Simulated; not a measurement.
# Timings for YbAuCu4: PBE, r²SCAN and more

The system is a crystal of composition YbAuCu4. A relaxation of cell and atoms at the r²SCAN level (6 atoms, 8×8×8 k mesh) finished in 13 s, on 8 threads of an AMD EPYC 9R45 (Zen 5). Every run below took under a minute.

Starting cell: 6 atoms, space group F-43m, edges of 5.013 Å, angles of 60°, 14.85 Å³ per atom. Relaxations of cell and atoms, run with an electronic-structure code. Settings: an 8×8×8 k mesh; no spin polarisation.

| Method | Basis | Relaxed volume (Å³/atom) | Gap (eV) | Wall time | Hardware | Notes |
| --- | --- | --- | --- | --- | --- | --- |
| PBE | PAW, 420 eV | 15.17 | none | 16 s | 8 threads, Arm Neoverse V2 |  |
| PBEsol | PAW, 420 eV | 14.26 | none | 16 s | 8 threads, Arm Neoverse V2 | also fields on a grid |
| r²SCAN | PAW, 500 eV | 14.57 | none | 13 s | 8 threads, AMD EPYC 9R45 (Zen 5) |  |

No ratio to PBE is drawn for r²SCAN, since the runs differ in hardware and settings.

The r²SCAN run was launched with `dft run input.yaml --threads 8 --pin off --max-ram 14336MiB --backend cpu --events-out ev --progress --plain --runs-dir out`.

Times are wall-clock times, each measured once on a host shared with other jobs, which makes it rough. The program was a development build of December 2026, and later builds may differ in speed. The results hold for the settings shown, and need not be converged.
